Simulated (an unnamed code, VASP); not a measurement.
# What r²SCAN cost for LaBr3

The system is a crystal of composition LaBr3. A relaxation of cell and atoms at the r²SCAN+rVV10 level (4 atoms, 6×6×6 k mesh) needed 70 s in the unnamed code, on 2 threads of an AMD EPYC (Zen 3).

Starting cell: 4 atoms, space group I4/mmm, edges of 5.550 Å, angles of 128.5°, 128.5° and 75.8°, 25.47 Å³ per atom. Relaxation of cell and atoms, computed with the unnamed code. Further output: fields on a grid. Settings: plane waves to 500 eV with PAW; a 6×6×6 k mesh; no spin polarisation. r²SCAN+rVV10 took 70 s on 2 threads of an AMD EPYC (Zen 3). Result: relaxed volume 26.41 Å³/atom, gap 2.35 eV.

Starting cell: 4 atoms, space group I4/mmm, edges of 6.299 Å, angles of 128.5°, 128.5° and 75.7°, 37.18 Å³ per atom. Relaxation of cell and atoms, computed with VASP 6.6.1. Settings: plane waves to 500 eV with PAW (Br, La); a 4×4×4 k mesh; no spin polarisation; PBE. Result: relaxed volume 42.07 Å³/atom, gap 1.30 eV.

The r²SCAN+rVV10 run was launched with `dft run input.yaml --threads 2 --pin off --max-ram 2211MiB --backend cpu --events-out ev --progress --plain --runs-dir out`.

Each time is the wall time of a single run on a shared host, where other jobs can slow it. The times of the unnamed code are those of a development build of December 2026. Gaps are read on the k mesh, which can miss the band edges. Results belong to these settings; their convergence is not shown here.
